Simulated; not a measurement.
CH6B2O2: results and run times by method

CH6B2O2 (SMILES BOCBO) has 11 atoms, and is taken here as neutral and with spin multiplicity 1. A run at the r²SCAN-D4/def2-SVP level (100 basis functions) needed 1.6 s, on 2 threads of an Arm Neoverse V2.

Neighbour distances include: C–O 1.43 Å, B–O 1.32 Å, B–C 1.61 Å, O–H 0.96 Å. Single points, run with an electronic-structure code. Each run used 2 threads of an Arm Neoverse V2.

Method     Basis                     Energy (hartree)  Wall time  Notes
r²SCAN-D4  def2-SVP (100 functions)  −241.60778        1.6 s      no search from other starts
HF         STO-3G (31 functions)     −237.42422        0.12 s

No cost ratio is given, since the runs differ in settings.

The r²SCAN-D4/def2-SVP run was launched with:
    dft run input.yaml --threads 2 --pin off --max-ram 4350MiB --events-out events.jsonl --progress --plain --runs-dir runs

Each time is the wall time of a single run on a shared host, where other jobs can slow it. The times of the program are those of a development build of December 2026. Unless noted, its times include a search for a lower state from other starts. Results belong to these settings; their convergence is not shown here.
